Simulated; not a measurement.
# BiSb at 10 levels of theory: results, times and hardware

BiSb (SMILES [Sb]#[Bi]) has 2 atoms, and is taken here as neutral and with spin multiplicity 1. A run at the CCSD(T)/def2-QZVPP level (164 basis functions) took 2.9 s, on one NVIDIA H100 GPU and 2 threads of an AMD EPYC 7R13 (Zen 3). Every run below took under ten seconds.

Neighbour distances: Bi–Sb 2.54 Å. Single points, computed with an electronic-structure code. Settings: core potential.

| Method | Basis | Energy (hartree) | Correlation energy (hartree) | HOMO–LUMO gap (eV) | Dipole (D) | Wall time | Hardware | Notes |
| --- | --- | --- | --- | --- | --- | --- | --- | --- |
| LDA | def2-TZVPP (100 functions) | −454.29327 | – | 2.23 | – | 0.66 s | 2 threads, AMD EPYC 7R13 (Zen 3) |  |
| BLYP-D4 | def2-TZVPP (100 functions) | −454.86305 | – | 2.19 | – | 0.96 s | 2 threads, AMD EPYC 7R13 (Zen 3) |  |
| B97M-V | def2-TZVPP (100 functions) | −454.90694 | – | 2.42 | – | 2.2 s | 2 threads, AMD EPYC 7R13 (Zen 3) |  |
| r²SCAN-D4 | def2-TZVPP (100 functions) | −455.11738 | – | 2.48 | 0.69 | 1.9 s | 2 threads, AMD EPYC 7R13 (Zen 3) | also forces |
| BHLYP-D4 | def2-TZVPP (100 functions) | −454.74138 | – | 4.87 | – | 1.7 s | 2 threads, AMD EPYC 7R13 (Zen 3) |  |
| HSE06-D4 | def2-TZVPP (100 functions) | −454.93128 | – | 2.87 | – | 1.4 s | 2 threads, AMD EPYC 7R13 (Zen 3) |  |
| PBE0-D4 | def2-TZVPP (100 functions) | −454.93302 | – | 3.60 | – | 1.2 s | 2 threads, AMD EPYC 7R13 (Zen 3) |  |
| PBE-QIDH | def2-TZVPP (100 functions) | −454.50912 | – | – | – | 2.0 s | 2 threads, AMD EPYC 7R13 (Zen 3) | 8 frozen orbitals |
| RPA@PBE | def2-TZVPP (100 functions) | −453.78732 | −0.96964 | – | – | 1.9 s | 2 threads, AMD EPYC 7R13 (Zen 3) | 8 frozen orbitals |
| CCSD(T) | def2-TZVPP (100 functions) | −453.59431 | −0.74789 | – | – | 4.7 s | 2 threads, AMD EPYC 7R13 (Zen 3) | 8 frozen orbitals |
| CCSD(T) | def2-QZVPP (164 functions) | −453.91798 | −1.06890 | – | – | 2.9 s | 1 × NVIDIA H100 + 2 threads, AMD EPYC 7R13 (Zen 3) | 8 frozen orbitals |

No ratio to LDA/def2-TZVPP is drawn for the higher levels, because of different hardware or settings or a very short run.

The CCSD(T)/def2-QZVPP run was launched with `dft run in.yaml --threads 2 --pin off --events-out ev --progress --plain --max-ram 22528MiB --backend cuda --devices 0, --max-vram 18GiB`.

Each time is the wall time of a single run on a shared host, where other jobs can slow it. Other jobs may have used the GPU too. The program was a development build of December 2026, and later builds may differ in speed. Unless noted, its times include a search for a lower state from other starts. Results belong to these settings; their convergence is not shown here.
